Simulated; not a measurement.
# Mo5Si2: results and run times by method

Mo5Si2 has 7 atoms, and is taken here with a charge of −1 and with spin multiplicity 2. A run at the MP2/def2-TZVPD level (286 basis functions) took 48 s, on 4 threads of an Arm Neoverse V2, building on an earlier run. Every run below took under five minutes.

Neighbour distances: Mo–Mo 2.21 to 2.27 Å, Mo–Si 2.37 to 2.67 Å, Si–Si 2.48 Å. Single points, computed with an electronic-structure code. Settings: def2-TZVPD (286 functions); unrestricted; no search from other starts; core potential; started from an earlier run. Each run used 4 threads of an Arm Neoverse V2.

| Method | Energy (hartree) | Correlation energy (hartree) | Wall time | Notes |
| --- | --- | --- | --- | --- |
| PBE-D4 | −919.96113 | – | 69 s | also forces |
| r²SCAN-D4 | −920.14069 | – | 3.0 min |  |
| PBE0-D4 | −919.68038 | – | 85 s |  |
| MP2 | −917.52831 | −2.15389 | 48 s | 10 frozen orbitals |

No ratio to PBE-D4 is drawn for r²SCAN-D4, PBE0-D4 or MP2, since the runs differ in settings. The highest filled level lies above zero in at least one run, where the extra charge is then held only by the finite basis. ⟨S²⟩ of the unrestricted determinant reaches 11.33, against 0.75 for a pure spin state.

The MP2 run was launched with `dft run in.yaml --threads 4 --pin off --events-out ev --progress --plain --max-ram 4787MiB`.

Times are wall-clock times, each measured once on a shared host, where other jobs can slow it. The program was a development build of December 2026, and later builds may differ in speed. Results belong to these settings; their convergence is not shown here.
